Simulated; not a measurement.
# What PBE and PBE0 cost for C24H10S8

C24H10S8 has 42 atoms, and is taken here with a charge of +1 and with spin multiplicity 2. A run at the PBE0-D4/def2-SVP level (530 basis functions) finished in 23 s, on one NVIDIA H100 GPU and 2 threads of an AMD EPYC 7R13 (Zen 3). Every run below took under a minute.

Neighbour distances: C–S 1.73 to 1.76 Å, C–C 1.38 to 1.44 Å, C–H 1.09 Å. Single points, computed with an electronic-structure code. Settings: def2-SVP (530 functions); unrestricted; no search from other starts; density fitting. Each one ran with one NVIDIA H100 GPU and 2 threads of an AMD EPYC 7R13 (Zen 3).
- PBE-D4 (started from an earlier run): 15 s; energy −4101.85570 hartree
- LC-ωPBE (started from an earlier run): 15 s; energy −4102.54282 hartree
- PBE0-D4: 23 s; energy −4102.13302 hartree

No ratio to PBE-D4 is drawn for LC-ωPBE or PBE0-D4, because of different settings or a start from an earlier run. ⟨S²⟩ of the unrestricted determinant reaches 0.97, against 0.75 for a pure spin state. A busy host probably lengthened the runs of PBE-D4 and PBE0-D4.

The PBE0-D4 run was launched with `dft run in.yaml --threads 2 --pin off --events-out ev --progress --plain --max-ram 32768MiB --backend cuda --devices 0, --max-vram 18GiB`.

Times are wall-clock times, each measured once on a host shared with other jobs, which makes it rough. Other jobs may have used the GPU too. The times of the program are those of a development build of December 2026. The results hold for the settings shown, and need not be converged.
